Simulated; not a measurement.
The cost of calculations on CHBrFSi

CHBrFSi (SMILES F[Si-]=CBr) has 5 atoms, and is taken here with a charge of −1 and with spin multiplicity 1. A run at the CCSD(T)/def2-SVPD level (116 basis functions) took 15 s, on 2 threads of an Arm Neoverse V2.

Neighbour distances: C–Br 1.97 Å, Si–F 1.72 Å, Si–C 1.76 Å, C–H 1.10 Å. Single points, run with an electronic-structure code. Hardware for each run: 2 threads of an Arm Neoverse V2.

Method   Basis                        Energy (hartree)  Correlation energy (hartree)  HOMO–LUMO gap (eV)  Wall time  Notes
PBE0     def2-TZVPD (186 functions)   −3001.76350       –                             4.26                6.0 s      also forces
MP2      def2-TZVPPD (199 functions)  −3000.15037       −0.81642                      –                   5.4 s      16 frozen orbitals
CCSD(T)  def2-SVPD (116 functions)    −2999.47670       −0.72134                      –                   15 s       16 frozen orbitals

No ratio to PBE0/def2-TZVPD is drawn for MP2/def2-TZVPPD or CCSD(T)/def2-SVPD, since the runs differ in settings.

Another geometry was used too. Neighbour distances: C–Br 2.06 Å, Si–F 1.72 Å, Si–C 1.77 Å, C–H 1.09 Å. Single point, computed with an electronic-structure code. Settings: def2-SVPD (116 functions); no search from other starts. r²SCAN-D4 took 1.9 s on 2 threads of an Arm Neoverse V2. Result: energy −3001.65670 hartree.

The CCSD(T)/def2-SVPD run was launched with:
    dft run input.yaml --threads 2 --pin off --max-ram 4350MiB --events-out events.jsonl --progress --plain --runs-dir runs

Each time is the wall time of a single run on a host shared with other jobs, which makes it rough. The times of the program are those of a development build of December 2026. Unless noted, its times include a search for a lower state from other starts. The results hold for the settings shown, and need not be converged.
